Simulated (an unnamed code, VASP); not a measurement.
How long does r²SCAN take for Sn?

The system is a crystal of composition Sn. A run at the r²SCAN level (1 atom, 18×18×18 k mesh) finished in 36 s in the unnamed code, on 1 thread of an Intel Xeon Platinum 8375C (Ice Lake).

Cell: 1 atom, space group P6/mmm, edges of 3.268, 3.268 and 3.073 Å, angles of 90°, 90° and 120°, 28.42 Å³ per atom. Single points with forces and stress, run with the unnamed code. Settings: no spin polarisation. Each run used 1 thread of an Intel Xeon Platinum 8375C (Ice Lake).

Method  Basis        k mesh    Gap (eV)  Pressure (GPa)  Wall time  Notes
PBE     PAW, 420 eV  6×6×6     none      0.2             0.65 s
PBEsol  PAW, 420 eV  18×18×18  none      −2.7            15 s       also bands on a path, DOS, Bader charges, populations and fields on a grid
r²SCAN  PAW, 500 eV  18×18×18  none      −1.5            36 s       also bands on a path, DOS, Bader charges, populations and fields on a grid

No ratio to PBE is drawn for r²SCAN, since the runs differ in settings.

Starting cell: 1 atom, space group P6/mmm, edges of 3.206, 3.206 and 3.134 Å, angles of 90°, 90° and 120°, 27.90 Å³ per atom. Relaxation of cell and atoms, run with VASP 6.6.1. Settings: plane waves to 600 eV with PAW (Sn_d); a 21×21×18 k mesh; no spin polarisation; r²SCAN. Result: relaxed volume 27.55 Å³/atom, no gap.

The r²SCAN (unnamed code) run was launched with:
    dft run input.yaml --threads 1 --pin off --max-ram 3072MiB --backend cpu --events-out ev --progress --plain --runs-dir out

Each time is the wall time of a single run on a host shared with other jobs, which makes it rough. The times of the unnamed code are those of a development build of December 2026. Results belong to these settings; their convergence is not shown here.
